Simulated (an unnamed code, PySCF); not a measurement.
# C4HF3N2 at 4 levels of theory: results, times and hardware

C4HF3N2 (SMILES N#CC(C#N)C(F)(F)F) has 10 atoms, and is taken here as neutral and with spin multiplicity 1. A run at the CCSD(T)/def2-SVP level (131 basis functions) took 31 s in the unnamed code, on 4 threads of an Arm Neoverse V1.

Neighbour distances: C–F 1.33 Å, C–N 1.16 Å, C–C 1.47 to 1.55 Å, C–H 1.10 Å. Single points, computed with the unnamed code. Each one ran with 4 threads of an Arm Neoverse V1.

| Method | Basis | Energy (hartree) | Correlation energy (hartree) | Wall time | Notes |
| --- | --- | --- | --- | --- | --- |
| MP2 | def2-TZVPP (293 functions) | −561.19838 | −1.72570 | 7.5 s | 9 frozen orbitals |
| CCSD(T) | def2-SVP (131 functions) | −560.22837 | −1.43144 | 31 s | 9 frozen orbitals |

No ratio is drawn from the two times, since the runs differ in settings.

Another geometry was used too. Neighbour distances: C–F 1.32 to 1.35 Å, C–N 1.15 to 1.17 Å, C–C 1.39 to 1.56 Å, C–H 1.17 Å. TDDFT calculation with polarisability, computed with PySCF 2.14.0 (with in-house routines). Settings: def2-SVPD (197 functions); density fitting; B3LYP (5 singlets and 2 triplets). Result: lowest singlet excitation 6.65 eV, HOMO–LUMO gap 8.25 eV.

Another geometry was used too. Neighbour distances: C–F 1.33 to 1.34 Å, C–N 1.14 Å, C–C 1.46 to 1.54 Å, C–H 1.10 Å. Single point, computed with the unnamed code. Settings: def2-SVP (131 functions); no search from other starts. r²SCAN-D4 took 1.7 s on 4 threads of an Arm Neoverse V1. Result: energy −561.31038 hartree.

The CCSD(T)/def2-SVP run was launched with `dft run input.yaml --threads 4 --pin off --max-ram 7830MiB --events-out events.jsonl --progress --plain --runs-dir runs`.

Times are wall-clock times, each measured once on a shared host, where other jobs can slow it. The unnamed code was a development build of December 2026, and later builds may differ in speed. Unless noted, its times include a search for a lower state from other starts. Results belong to these settings; their convergence is not shown here.
